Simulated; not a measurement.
# How long does r²SCAN take for CH7BGaGeLi?

CH7BGaGeLi has 12 atoms, and is taken here as neutral and with spin multiplicity 1. A run at the r²SCAN-D4/def2-SVP level (136 basis functions) took 11 s, on 2 threads of an AMD EPYC (Zen 3).

Neighbour distances include: Ge–C 1.95 Å, Ga–C 2.23 Å, Li–Ge 2.63 Å, Li–Ga 2.78 Å. Single points, computed with an electronic-structure code. Hardware for each run: 2 threads of an AMD EPYC (Zen 3).

| Method | Basis | Energy (hartree) | Wall time | Notes |
| --- | --- | --- | --- | --- |
| r²SCAN-D4 | def2-SVP (136 functions) | −4075.82779 | 11 s | no search from other starts |
| HF | STO-3G (58 functions) | −4025.72997 | 11 s |  |

No cost ratio is given, since the runs differ in settings.

The r²SCAN-D4/def2-SVP run was launched with `dft run input.yaml --threads 2 --pin off --max-ram 4350MiB --events-out events.jsonl --progress --plain --runs-dir runs`.

Times are wall-clock times, each measured once on a shared host, where other jobs can slow it. The program was a development build of December 2026, and later builds may differ in speed. Unless noted, its times include a search for a lower state from other starts. Results belong to these settings; their convergence is not shown here.
